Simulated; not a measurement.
# How long does r²SCAN take for C5H2ClF3?

C5H2ClF3 (SMILES FC(F)=C(Cl)C1=CC1F) has 11 atoms, and is taken here as neutral and with spin multiplicity 1. A run at the r²SCAN-D4/def2-SVP level (140 basis functions) needed 2.2 s, on 4 threads of an Arm Neoverse V1. Every run below took under ten seconds.

Neighbour distances: C–Cl 1.73 Å, C–F 1.32 to 1.38 Å, C–C 1.32 to 1.48 Å, C–H 1.06 to 1.08 Å. Single points, computed with an electronic-structure code. Hardware for each run: 4 threads of an Arm Neoverse V1.
- r²SCAN-D4 (def2-SVP, 140 functions; no search from other starts): 2.2 s; energy −950.56211 hartree
- HF (STO-3G, 51 functions): 0.24 s; energy −936.72651 hartree

No cost ratio is given, since the runs differ in settings.

The r²SCAN-D4/def2-SVP run was launched with `dft run input.yaml --threads 4 --pin off --max-ram 7830MiB --events-out events.jsonl --progress --plain --runs-dir runs`.

Each time is the wall time of a single run on a host shared with other jobs, which makes it rough. The times of the program are those of a development build of December 2026. Unless noted, its times include a search for a lower state from other starts. The results hold for the settings shown, and need not be converged.
